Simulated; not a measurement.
Timings for AlSi2H2OCl: HF and r²SCAN

AlSi2H2OCl (SMILES O=[Si]1[SiH2][Al]1[Cl]) has 7 atoms, and is taken here as neutral and with spin multiplicity 1. A run at the r²SCAN-D4/def2-SVP level (96 basis functions) took 7.8 s, on 1 thread of an AMD EPYC (Zen 3). Every run below took under ten seconds.

Neighbour distances include: Al–Cl 2.07 Å, Si–Si 2.53 Å, Al–Si 2.45 to 2.51 Å, Si–O 1.52 Å. Single points, run with an electronic-structure code. Each one ran with 1 thread of an AMD EPYC (Zen 3).

Method     Basis                    Energy (hartree)  HOMO–LUMO gap (eV)  Wall time  Notes
r²SCAN-D4  def2-SVP (96 functions)  −1357.45788       2.20                7.8 s      no search from other starts
HF         STO-3G (43 functions)    −1339.72140       –                   1.1 s

No cost ratio is given, since the runs differ in settings.

The r²SCAN-D4/def2-SVP run was launched with:
    dft run input.yaml --threads 1 --pin off --max-ram 2610MiB --events-out events.jsonl --progress --plain --runs-dir runs

Times are wall-clock times, each measured once on a shared host, where other jobs can slow it. The program was a development build of December 2026, and later builds may differ in speed. Unless noted, its times include a search for a lower state from other starts. The results hold for the settings shown, and need not be converged.
